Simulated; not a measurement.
How long does CCSD(T) take for C2H3ClOSi?

C2H3ClOSi has 8 atoms, and is taken here as neutral and with spin multiplicity 1. A run at the CCSD(T)/def2-TZVPP level (219 basis functions) finished in 2.5 min, on 2 threads of an Arm Neoverse V1. Every run below took under five minutes.

Neighbour distances include: C–Cl 1.70 Å, Si–O 1.71 Å, Si–C 1.84 to 2.17 Å, C–O 1.38 Å. Single points, run with an electronic-structure code. Each one ran with 2 threads of an Arm Neoverse V1.

Method     Basis                       Energy (hartree)  Correlation energy (hartree)  HOMO–LUMO gap (eV)  Dipole (D)  Wall time  Notes
LDA        def2-TZVPP (219 functions)  −899.10513        –                             4.02                –           2.0 s
BLYP-D4    def2-TZVPP (219 functions)  −902.96256        –                             4.07                –           3.2 s
B97M-V     def2-TZVPP (219 functions)  −902.78098        –                             4.61                –           13 s
r²SCAN-D4  def2-TZVPP (219 functions)  −902.85724        –                             4.63                0.74        8.0 s      also forces
HSE06-D4   def2-TZVPP (219 functions)  −902.53212        –                             5.41                –           5.5 s
LC-ωPBE    def2-TZVPP (219 functions)  −902.67323        –                             11.02               –           4.2 s
PBE0-D4    def2-TZVPP (219 functions)  −902.55418        –                             6.19                –           5.5 s
PBE-QIDH   def2-TZVPP (219 functions)  −902.35461        –                             –                   –           9.0 s      13 frozen orbitals
MP2        def2-QZVPP (401 functions)  −901.78003        −0.91432                      –                   –           30 s       13 frozen orbitals
RPA@PBE    def2-TZVPP (219 functions)  −902.14326        −1.37118                      –                   –           8.0 s      13 frozen orbitals
CCSD(T)    def2-TZVPP (219 functions)  −901.75966        −0.92268                      –                   –           2.5 min    13 frozen orbitals

At the same numerical settings on the same kind of machine, PBE-QIDH/def2-TZVPP took about 4.5 times as long as LDA/def2-TZVPP, RPA@PBE/def2-TZVPP about 4.0 times and CCSD(T)/def2-TZVPP about 73 times. No ratio to LDA/def2-TZVPP is drawn for r²SCAN-D4/def2-TZVPP or MP2/def2-QZVPP, since the runs differ in settings.

The CCSD(T)/def2-TZVPP run was launched with:
    dft run in.yaml --threads 2 --pin off --events-out ev --progress --plain --max-ram 4352MiB

Each time is the wall time of a single run on a host shared with other jobs, which makes it rough. The program was a development build of December 2026, and later builds may differ in speed. Unless noted, its times include a search for a lower state from other starts. The results hold for the settings shown, and need not be converged.
